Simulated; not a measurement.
# AlSi2H7 at 11 levels of theory: results, times and hardware

AlSi2H7 (SMILES [AlH2][SiH2][SiH3]) has 10 atoms, and is taken here as neutral and with spin multiplicity 1. A run at the CCSD(T)/def2-TZVPP level (224 basis functions) finished in 34 s, on 2 threads of an Intel Xeon Platinum 8488C (Sapphire Rapids).

Neighbour distances: Si–Si 2.34 Å, Al–Si 2.45 Å, Si–H 1.49 Å, Al–H 1.59 Å. Single points, computed with an electronic-structure code. Each one ran with 2 threads of an Intel Xeon Platinum 8488C (Sapphire Rapids).

| Method | Basis | Energy (hartree) | Correlation energy (hartree) | HOMO–LUMO gap (eV) | Dipole (D) | Wall time | Notes |
| --- | --- | --- | --- | --- | --- | --- | --- |
| BLYP-D4 | def2-TZVPP (224 functions) | −825.61293 | – | 3.50 | – | 1.8 s |  |
| revPBE-D4 | def2-TZVPP (224 functions) | −825.46286 | – | 3.58 | – | 1.8 s |  |
| B97M-V | def2-TZVPP (224 functions) | −825.41802 | – | 3.86 | – | 6.5 s |  |
| r²SCAN-D4 | def2-TZVPP (224 functions) | −825.53121 | – | 3.98 | 0.29 | 3.4 s | also forces |
| CAM-B3LYP-D4 | def2-TZVPP (224 functions) | −825.63290 | – | 7.44 | – | 3.2 s |  |
| HSE06-D4 | def2-TZVPP (224 functions) | −825.23598 | – | 4.52 | – | 2.8 s |  |
| PBE0-D4 | def2-TZVPP (224 functions) | −825.25673 | – | 5.27 | – | 2.6 s |  |
| B2PLYP | def2-TZVPP (224 functions) | −825.24537 | – | – | – | 4.5 s | 15 frozen orbitals |
| MP2 | def2-QZVPP (420 functions) | −824.24866 | −0.36328 | – | – | 20 s | 15 frozen orbitals |
| RPA@PBE | def2-TZVPP (224 functions) | −824.52642 | −0.71550 | – | – | 4.0 s | 15 frozen orbitals |
| CCSD(T) | def2-TZVPP (224 functions) | −824.27661 | −0.41619 | – | – | 34 s | 15 frozen orbitals |

On like hardware and at like settings, B2PLYP/def2-TZVPP took about 2.5 times as long as BLYP-D4/def2-TZVPP, RPA@PBE/def2-TZVPP about 2.3 times and CCSD(T)/def2-TZVPP about 19 times. No ratio to BLYP-D4/def2-TZVPP is drawn for r²SCAN-D4/def2-TZVPP or MP2/def2-QZVPP, since the runs differ in settings.

The CCSD(T)/def2-TZVPP run was launched with `dft run in.yaml --threads 2 --pin off --events-out ev --progress --plain --max-ram 4352MiB`.

Each time is the wall time of a single run on a shared host, where other jobs can slow it. The program was a development build of December 2026, and later builds may differ in speed. Unless noted, its times include a search for a lower state from other starts. Results belong to these settings; their convergence is not shown here.
